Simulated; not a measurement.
# The cost of calculations on LiH2

LiH2 has 3 atoms, and is taken here with a charge of −1 and with spin multiplicity 3, which need not be its ground state. A run at the CCSD(T)/def2-TZVPPD level (56 basis functions) took 0.30 s, on 4 threads of an Arm Neoverse V2, building on an earlier run. Every run below took under ten seconds.

No bond of normal length joins Li, H and H, which come within 0.89 Å. Single points, computed with an electronic-structure code. Settings: unrestricted. Hardware for each run: 4 threads of an Arm Neoverse V2.

| Method | Basis | Energy (hartree) | Correlation energy (hartree) | Wall time | Notes |
| --- | --- | --- | --- | --- | --- |
| LDA | def2-TZVPD (35 functions) | −8.47369 | – | 0.15 s | no search from other starts; started from an earlier run |
| PBE-D4 | def2-TZVPD (35 functions) | −8.63452 | – | 0.20 s | no search from other starts; started from an earlier run |
| r²SCAN-D4 | def2-TZVPD (35 functions) | −8.64066 | – | 0.55 s | no search from other starts; started from an earlier run |
| HF | STO-3G (7 functions) | −8.27483 | – | 0.05 s | no search from other starts |
| B3LYP-D4 | def2-TZVPD (35 functions) | −8.68465 | – | 0.25 s | no search from other starts; started from an earlier run |
| LC-ωPBE | def2-TZVPD (35 functions) | −8.63242 | – | 0.40 s | no search from other starts; started from an earlier run |
| PBE0-D4 | def2-TZVPD (35 functions) | −8.63585 | – | 0.60 s | started from an earlier run |
| B2PLYP | def2-TZVPD (35 functions) | −8.62297 | – | 0.25 s | no frozen orbitals; no search from other starts; started from an earlier run |
| MP2 | def2-TZVPD (35 functions) | −8.59756 | −0.06417 | 0.10 s | no frozen orbitals; no search from other starts; started from an earlier run |
| RPA@PBE | def2-TZVPD (35 functions) | −8.69220 | −0.16471 | 0.25 s | no frozen orbitals; no search from other starts; started from an earlier run |
| CCSD(T) | def2-TZVPPD (56 functions) | −8.61904 | −0.08479 | 0.30 s | no frozen orbitals; no search from other starts; started from an earlier run |

No ratio to PBE-D4/def2-TZVPD is drawn for the higher levels, because of different settings or a start from an earlier run. The highest filled level lies above zero in at least one run, where the extra charge is then held only by the finite basis.

The CCSD(T)/def2-TZVPPD run was launched with `dft run in.yaml --threads 4 --pin off --events-out ev --progress --plain --max-ram 3916MiB`.

Each time is the wall time of a single run on a host shared with other jobs, which makes it rough. The times of the program are those of a development build of December 2026. Unless noted, its times include a search for a lower state from other starts. The results hold for the settings shown, and need not be converged.
